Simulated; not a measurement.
# C3H10O3Sn at 3 levels of theory: results, times and hardware

C3H10O3Sn has 17 atoms, and is taken here as neutral and with spin multiplicity 3, which need not be its ground state. A run at the PBE0-D4/def2-TZVP level (296 basis functions) finished in 1.8 min, on 4 threads of an Intel Xeon at 2.7 GHz. Every run below took under five minutes.

Neighbour distances: Sn–O 2.01 Å, C–O 1.42 Å, Sn–H 1.71 Å, C–H 1.11 to 1.12 Å. Single points, computed with an electronic-structure code. Settings: def2-TZVP (296 functions); unrestricted; no search from other starts; core potential. Each one ran with 4 threads of an Intel Xeon at 2.7 GHz.

| Method | Energy (hartree) | Wall time | Notes |
| --- | --- | --- | --- |
| PBE-D4 | −559.90383 | 10 s | started from an earlier run |
| r²SCAN-D4 | −560.18707 | 22 s | started from an earlier run |
| PBE0-D4 | −559.89348 | 1.8 min |  |

No ratio to PBE-D4 is drawn for r²SCAN-D4 or PBE0-D4, because of different settings or a start from an earlier run.

The PBE0-D4 run was launched with `dft run in.yaml --threads 4 --pin off --events-out ev --progress --plain --max-ram 4787MiB`.

Each time is the wall time of a single run on a host shared with other jobs, which makes it rough. The program was a development build of December 2026, and later builds may differ in speed. The results hold for the settings shown, and need not be converged.
